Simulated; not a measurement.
# The cost of calculations on MgGeH

MgGeH has 3 atoms, and is taken here with a charge of +1 and with spin multiplicity 3, which need not be its ground state. A run at the full CI/6-31G level (44 basis functions) needed 10 s, on 1 thread of an Arm Neoverse V2. Every run below took under a minute.

Neighbour distances: Mg–Ge 2.55 Å, Mg–H 1.70 Å. Single points, run with an electronic-structure code. Settings: 6-31G (44 functions). Hardware for each run: 1 thread of an Arm Neoverse V2.

| Method | Energy (hartree) | Correlation energy (hartree) | Wall time | Notes |
| --- | --- | --- | --- | --- |
| LDA | −2272.81752 | – | 2.5 s | unrestricted |
| PBE | −2276.50850 | – | 4.3 s | unrestricted |
| r²SCAN | −2276.90006 | – | 10 s | unrestricted |
| HF | −2274.90257 | – | 0.72 s | unrestricted |
| B3LYP | −2277.02366 | – | 2.1 s | unrestricted |
| PBE0 | −2276.58684 | – | 1.3 s | unrestricted |
| ωB97M-V | −2276.82877 | – | 7.0 s | unrestricted |
| B2PLYP | −2276.42121 | – | 2.1 s | 19 frozen orbitals; unrestricted |
| MP2 | −2275.14941 | −0.24683 | 1.6 s | no frozen orbitals; unrestricted |
| RPA@PBE | −2274.99496 | −0.11543 | 6.0 s | 19 frozen orbitals; unrestricted |
| CCSD(T) | −2274.95533 | −0.05276 | 2.3 s | 19 frozen orbitals; unrestricted |
| CCSDT(Q) | −2274.95568 | −0.05311 | 3.7 s | 19 frozen orbitals; unrestricted |
| full CI | −2274.95559 | – | 10 s | 19 frozen orbitals; restricted open-shell |

No ratio to PBE is drawn for the higher levels, because of different settings or searches for a lower state. CCSDT(Q) lies 0.35 millihartree below CCSD(T).

The full CI run was launched with `dft run in.yaml --threads 1 --pin off --events-out ev --progress --plain --max-ram 2393MiB`.

Each time is the wall time of a single run on a host shared with other jobs, which makes it rough. The program was a development build of December 2026, and later builds may differ in speed. Unless noted, its times include a search for a lower state from other starts. The results hold for the settings shown, and need not be converged.
